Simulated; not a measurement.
# What PBE and MP2 cost for W3O6

W3O6 has 9 atoms, and is taken here with a charge of +1 and with spin multiplicity 4, which need not be its ground state. A run at the MP2/def2-TZVP level (306 basis functions) finished in 31 s, on 4 threads of an Arm Neoverse V2, building on an earlier run. Every run below took under a minute.

Neighbour distances: W–W 2.74 to 3.27 Å, W–O 1.69 to 1.99 Å. Single points, computed with an electronic-structure code. Settings: def2-TZVP (306 functions); unrestricted; no search from other starts; core potential; started from an earlier run. Each run used 4 threads of an Arm Neoverse V2.
- PBE-D4: 11 s; energy −652.62044 hartree
- r²SCAN-D4: 28 s; energy −652.82312 hartree
- PBE0-D4: 26 s; energy −652.37829 hartree
- B2PLYP (6 frozen orbitals): 42 s; energy −652.22219 hartree
- MP2 (6 frozen orbitals): 31 s; energy −651.16004 hartree, correlation energy −2.61656 hartree

No ratio to PBE-D4 is drawn for the higher levels, because of a start from an earlier run. ⟨S²⟩ of the unrestricted determinant reaches 4.06, against 3.75 for a pure spin state.

The MP2 run was launched with `dft run in.yaml --threads 4 --pin off --events-out ev --progress --plain --max-ram 6963MiB`.

Each time is the wall time of a single run on a shared host, where other jobs can slow it. The times of the program are those of a development build of December 2026. Results belong to these settings; their convergence is not shown here.
